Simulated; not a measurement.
# Timings for C4H7NO3S: HF and r²SCAN

C4H7NO3S (SMILES N=CC1CCOS1(=O)=O) has 16 atoms, and is taken here as neutral and with spin multiplicity 1. A run at the r²SCAN-D4/def2-SVP level (165 basis functions) finished in 3.0 s, on 4 threads of an Arm Neoverse V1. Every run below took under ten seconds.

Neighbour distances include: S–O 1.42 to 1.62 Å, C–S 1.83 Å, C–O 1.41 Å, C–N 1.25 Å. Single points, computed with an electronic-structure code. Each run used 4 threads of an Arm Neoverse V1.

| Method | Basis | Energy (hartree) | Wall time | Notes |
| --- | --- | --- | --- | --- |
| r²SCAN-D4 | def2-SVP (165 functions) | −834.44595 | 3.0 s | no search from other starts |
| HF | STO-3G (56 functions) | −821.70311 | 0.32 s |  |

No cost ratio is given, since the runs differ in settings.

The r²SCAN-D4/def2-SVP run was launched with `dft run input.yaml --threads 4 --pin off --max-ram 7830MiB --events-out events.jsonl --progress --plain --runs-dir runs`.

Each time is the wall time of a single run on a host shared with other jobs, which makes it rough. The program was a development build of December 2026, and later builds may differ in speed. Unless noted, its times include a search for a lower state from other starts. Results belong to these settings; their convergence is not shown here.
